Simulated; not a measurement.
# How long does CCSD(T) take for CH8S2Si?

CH8S2Si (SMILES CS.[SiH3]S) has 12 atoms, and is taken here as neutral and with spin multiplicity 1. A run at the CCSD(T)/def2-SVP level (108 basis functions) took 20 s, on 1 thread of an Intel Xeon at 2.7 GHz. Every run below took under a minute.

Neighbour distances include: Si–S 2.15 Å, C–S 1.82 Å, S–H 1.32 to 1.33 Å, Si–H 1.45 to 1.46 Å. No bond of normal length joins CH4S and SiH4S, which come within 2.76 Å. Single points, computed with an electronic-structure code. Settings: def2-SVP (108 functions). Each run used 1 thread of an Intel Xeon at 2.7 GHz.

| Method | Energy (hartree) | Correlation energy (hartree) | Wall time | Notes |
| --- | --- | --- | --- | --- |
| PBE-D4 | −1127.85989 | – | 3.9 s |  |
| RPBE-D3(BJ) | −1128.37498 | – | 2.5 s |  |
| B97M-V | −1128.14377 | – | 11 s |  |
| B3LYP | −1128.48353 | – | 5.1 s |  |
| HSE06-D3(BJ) | −1127.94959 | – | 4.8 s |  |
| PBE0-D3(BJ) | −1127.97574 | – | 4.8 s |  |
| B2PLYP | −1127.95091 | – | 6.6 s | 16 frozen orbitals |
| MP2 | −1126.68178 | −0.52373 | 2.8 s | 16 frozen orbitals |
| RPA@PBE | −1127.06663 | −0.94382 | 4.2 s | 16 frozen orbitals |
| CCSD(T) | −1126.77104 | −0.61299 | 20 s | 16 frozen orbitals |

With matching settings and hardware, B2PLYP took about 1.7 times as long as PBE-D4, MP2 about 0.72 times and RPA@PBE about 1.1 times. A ratio under one can come from fewer iterations or a quieter host. No ratio to PBE-D4 is drawn for CCSD(T), since the runs differ in settings. MP2 gives 85 % of the correlation energy of CCSD(T).

The CCSD(T) run was launched with `dft run job.yaml --threads 1 --pin off --max-ram 2610MiB --events-out events.jsonl --progress --plain --runs-dir runs`.

Times are wall-clock times, each measured once on a shared host, where other jobs can slow it. The times of the program are those of a development build of December 2026. Unless noted, its times include a search for a lower state from other starts. Results belong to these settings; their convergence is not shown here.
